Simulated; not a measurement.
# Mg5S5: results and run times by method

Mg5S5 has 10 atoms, and is taken here as neutral and with spin multiplicity 1. A run at the RPA@PBE/def2-SVP level (180 basis functions) finished in 9.0 s, on 4 threads of an Arm Neoverse V1, building on an earlier run. Every run below took under five minutes.

Neighbour distances: S–S 2.15 Å, Mg–S 2.39 to 3.07 Å, Mg–Mg 2.89 to 3.35 Å. Single points, computed with an electronic-structure code. Hardware for each run: 4 threads of an Arm Neoverse V1.

| Method | Basis | Energy (hartree) | Correlation energy (hartree) | HOMO–LUMO gap (eV) | Dipole (D) | Wall time | Notes |
| --- | --- | --- | --- | --- | --- | --- | --- |
| PBE-D4 | def2-SVP (180 functions) | −2989.41839 | – | 1.40 | – | 5.5 s | no search from other starts; started from an earlier run |
| r²SCAN-D4 | def2-TZVP (345 functions) | −2991.65019 | – | 1.63 | – | 24 s | no search from other starts; started from an earlier run |
| HF | 6-31G (130 functions) | −2985.85504 | – | 6.22 | – | 2.1 s | no search from other starts |
| B3LYP-D4 | 6-31G (130 functions) | −2991.73800 | – | 2.35 | – | 6.0 s | no search from other starts |
| HSE06 | x2c-TZVPPall (370 functions) | −2997.61444 | – | – | 1.28 | 25 s | density fitting; also forces |
| PBE0-D4 | def2-SVP (180 functions) | −2989.67576 | – | 2.66 | – | 10 s | no search from other starts; started from an earlier run |
| B2PLYP | def2-TZVP (345 functions) | −2990.92496 | – | – | – | 1.7 min | 30 frozen orbitals; no search from other starts; started from an earlier run; also forces |
| MP2 | def2-SVP (180 functions) | −2986.01037 | −0.82163 | – | – | 7.5 s | 30 frozen orbitals; no search from other starts; started from an earlier run |
| RPA@PBE | def2-SVP (180 functions) | −2986.47818 | −1.37349 | – | – | 9.0 s | 30 frozen orbitals; no search from other starts; started from an earlier run |

On like hardware and at like settings, B3LYP-D4/6-31G took about 2.8 times as long as HF/6-31G. No ratio to HF/6-31G is drawn for the other higher levels, since the runs differ in settings.

The RPA@PBE/def2-SVP run was launched with `dft run in.yaml --threads 4 --pin off --events-out ev --progress --plain --max-ram 4787MiB`.

Times are wall-clock times, each measured once on a shared host, where other jobs can slow it. The times of the program are those of a development build of December 2026. Unless noted, its times include a search for a lower state from other starts. The results hold for the settings shown, and need not be converged.
